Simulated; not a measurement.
# C2H8FInO at 11 levels of theory: results, times and hardware

C2H8FInO (SMILES [CH3][In-]([CH3])([OH2+])[F]) has 13 atoms, and is taken here as neutral and with spin multiplicity 1. A run at the CCSD(T)/def2-TZVPP level (286 basis functions) needed 9.0 min, on 4 threads of an Intel Xeon Platinum 8175M (Skylake). Every run below took under ten minutes.

Neighbour distances include: In–F 2.05 Å, In–O 2.40 Å, In–C 2.13 to 2.14 Å, O–H 0.96 to 0.99 Å. Single points, computed with an electronic-structure code. Settings: core potential. Each one ran with 4 threads of an Intel Xeon Platinum 8175M (Skylake).

| Method | Basis | Energy (hartree) | Correlation energy (hartree) | HOMO–LUMO gap (eV) | Dipole (D) | Wall time | Notes |
| --- | --- | --- | --- | --- | --- | --- | --- |
| BLYP-D4 | def2-TZVPP (286 functions) | −446.29632 | – | 5.21 | – | 4.4 s |  |
| revPBE-D4 | def2-TZVPP (286 functions) | −446.38298 | – | 5.37 | – | 3.6 s |  |
| B97M-V | def2-TZVPP (286 functions) | −446.33965 | – | 5.74 | – | 15 s |  |
| r²SCAN-D4 | def2-TZVPP (286 functions) | −446.34278 | – | 6.05 | 2.84 | 8.5 s | also forces |
| BHLYP-D4 | def2-TZVPP (286 functions) | −446.19641 | – | 8.98 | – | 7.0 s |  |
| HSE06-D4 | def2-TZVPP (286 functions) | −446.10981 | – | 6.62 | – | 7.5 s |  |
| PBE0-D4 | def2-TZVPP (286 functions) | −446.12465 | – | 7.36 | – | 6.5 s |  |
| B2PLYP | def2-TZVPP (286 functions) | −446.00353 | – | – | – | 13 s | 8 frozen orbitals |
| MP2 | def2-QZVPP (550 functions) | −445.50933 | −1.43517 | – | – | 48 s | 8 frozen orbitals |
| RPA@PBE | def2-TZVPP (286 functions) | −445.80954 | −1.81799 | – | – | 12 s | 8 frozen orbitals |
| CCSD(T) | def2-TZVPP (286 functions) | −445.30107 | −1.24084 | – | – | 9.0 min | 8 frozen orbitals |

At the same numerical settings on the same kind of machine, B2PLYP/def2-TZVPP took about 3.0 times as long as BLYP-D4/def2-TZVPP, RPA@PBE/def2-TZVPP about 2.7 times and CCSD(T)/def2-TZVPP about 120 times. No ratio to BLYP-D4/def2-TZVPP is drawn for r²SCAN-D4/def2-TZVPP or MP2/def2-QZVPP, since the runs differ in settings.

The CCSD(T)/def2-TZVPP run was launched with `dft run in.yaml --threads 4 --pin off --events-out ev --progress --plain --max-ram 11315MiB`.

Times are wall-clock times, each measured once on a host shared with other jobs, which makes it rough. The times of the program are those of a development build of December 2026. Unless noted, its times include a search for a lower state from other starts. Results belong to these settings; their convergence is not shown here.
